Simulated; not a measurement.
# The cost of calculations on CH2AlSeSi

CH2AlSeSi (SMILES [Se]=[Si]1[CH2][Al]1) has 6 atoms, and is taken here as neutral and with spin multiplicity 2. A run at the r²SCAN-D4/def2-SVP level (92 basis functions) finished in 3.3 s, on 2 threads of an Arm Neoverse V2. Every run below took under ten seconds.

Neighbour distances include: Si–Se 2.15 Å, Al–Si 2.48 Å, Si–C 1.99 Å, Al–C 2.01 Å. Single points, run with an electronic-structure code. Settings: unrestricted. Each run used 2 threads of an Arm Neoverse V2.
- r²SCAN-D4 (def2-SVP, 92 functions; no search from other starts): 3.3 s; energy −2972.17118 hartree
- HF (STO-3G, 43 functions): 3.0 s; energy −2936.63822 hartree

No ratio is drawn from the two times, since the runs differ in settings. ⟨S²⟩ of the unrestricted determinant reaches 1.31, against 0.75 for a pure spin state.

The r²SCAN-D4/def2-SVP run was launched with `dft run input.yaml --threads 2 --pin off --max-ram 4350MiB --events-out events.jsonl --progress --plain --runs-dir runs`.

Times are wall-clock times, each measured once on a shared host, where other jobs can slow it. The times of the program are those of a development build of December 2026. Unless noted, its times include a search for a lower state from other starts. Results belong to these settings; their convergence is not shown here.
